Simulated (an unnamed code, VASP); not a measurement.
# What PBE and HSE06 cost for Li8Nb8HO23

The system is a supercell of composition Li8Nb8HO23 with a charge of +1 per cell. A run at the HSE06 level (40 atoms, 1×1×1 shifted k mesh) took 13 s in the unnamed code, on 8 threads of an AMD EPYC 9R45 (Zen 5), building on an earlier run.

Cell: 40 atoms, edges of 5.550, 11.101 and 11.101 Å, angles of 55.7°, 10.90 Å³ per atom. Single points with forces, computed with the unnamed code. Settings: a 1×1×1 shifted k mesh; no spin polarisation. Each run used 8 threads of an AMD EPYC 9R45 (Zen 5).
- PBE (plane waves to 550 eV with PAW (an earlier set)): 2.0 s; gap 3.36 eV, largest force 0.011 eV/Å
- r²SCAN (plane waves to 500 eV with PAW (an earlier set)): 2.7 s; gap 3.76 eV, largest force 0.164 eV/Å
- HSE06 (plane waves to 420 eV with PAW (an earlier set); started from an earlier run; also populations and analysis of states): 13 s; gap 4.72 eV, largest force 0.495 eV/Å

No ratio to PBE is drawn for r²SCAN or HSE06, since the runs differ in settings.

The cell is the same as above. Single points with forces and stress, computed with VASP 6.6.1. Settings: plane waves to 520 eV with PAW (H, Li_sv, Nb_sv, O); no spin polarisation.
- PBE (2×2×2 shifted mesh): largest force 0.090 eV/Å
- r²SCAN (1×1×1 shifted mesh): largest force 0.131 eV/Å
- HSE06 (1×1×1 shifted mesh; PRECFOCK = Fast; also fields on a grid): largest force 0.509 eV/Å

The HSE06 (unnamed code) run was launched with `dft run input.yaml --threads 8 --pin off --max-ram 18841MiB --backend cpu --events-out ev --progress --plain --runs-dir out`.

Each time is the wall time of a single run on a shared host, where other jobs can slow it. The times of the unnamed code are those of a development build of December 2026. Gaps lie between the cell's highest filled and lowest empty level on the k mesh. The 1×1×1 and 2×2×2 meshes are coarse, and a denser one would cost more. The results hold for the settings shown, and need not be converged.
